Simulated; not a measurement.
# NH3SO2 at 3 levels of theory: results, times and hardware

NH3SO2 (SMILES N=S(O)O) has 7 atoms, and is taken here as neutral and with spin multiplicity 1. A run at the CCSD(T)/def2-TZVP level (148 basis functions) finished in 24 s, on 2 threads of an Arm Neoverse V2. Every run below took under a minute.

Neighbour distances: S–O 1.66 Å, N–S 1.53 Å, O–H 0.96 Å, N–H 1.00 Å. Single points, computed with an electronic-structure code. Hardware for each run: 2 threads of an Arm Neoverse V2.

| Method | Basis | Energy (hartree) | Wall time | Notes |
| --- | --- | --- | --- | --- |
| r²SCAN-D4 | def2-SVP (75 functions) | −604.69409 | 1.0 s | no search from other starts |
| HF | STO-3G (27 functions) | −596.10938 | 0.08 s |  |

No cost ratio is given, since the runs differ in settings.

Another geometry was used too. Neighbour distances: S–O 1.65 to 1.67 Å, N–S 1.55 Å, O–H 0.97 Å, N–H 1.02 Å. Single point, run with an electronic-structure code. Settings: def2-TZVP (148 functions). CCSD(T) (8 frozen orbitals) took 24 s on 2 threads of an Arm Neoverse V2. Result: energy −604.40260 hartree, correlation energy −0.92639 hartree.

The CCSD(T)/def2-TZVP run was launched with `dft run input.yaml --threads 2 --pin off --max-ram 4350MiB --events-out events.jsonl --progress --plain --runs-dir runs`.

Each time is the wall time of a single run on a shared host, where other jobs can slow it. The program was a development build of December 2026, and later builds may differ in speed. Unless noted, its times include a search for a lower state from other starts. Results belong to these settings; their convergence is not shown here.
